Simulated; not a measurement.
# Timings for HfAl: PBE and r²SCAN

The system is a crystal of composition HfAl. A run at the r²SCAN level (2 atoms, 10×10×10 k mesh) needed 3.4 s, on 2 threads of an Arm Neoverse V2.

Cell: 2 atoms, space group Pm-3m, edges of 3.355 Å, angles of 90°, 18.88 Å³ per atom. Single points with forces and stress, computed with an electronic-structure code. Settings: no spin polarisation. Each run used 2 threads of an Arm Neoverse V2.

| Method | Basis | k mesh | Gap (eV) | Pressure (GPa) | Wall time |
| --- | --- | --- | --- | --- | --- |
| PBE | PAW, 420 eV | 6×6×6 | none | 0.0 | 0.59 s |
| r²SCAN | PAW, 500 eV | 10×10×10 | none | −1.9 | 3.4 s |

No ratio is drawn from the two times, since the runs differ in settings.

The r²SCAN run was launched with `dft run input.yaml --threads 2 --pin off --max-ram 2662MiB --backend cpu --events-out ev --progress --plain --runs-dir out`.

Each time is the wall time of a single run on a host shared with other jobs, which makes it rough. The times of the program are those of a development build of December 2026. The results hold for the settings shown, and need not be converged.
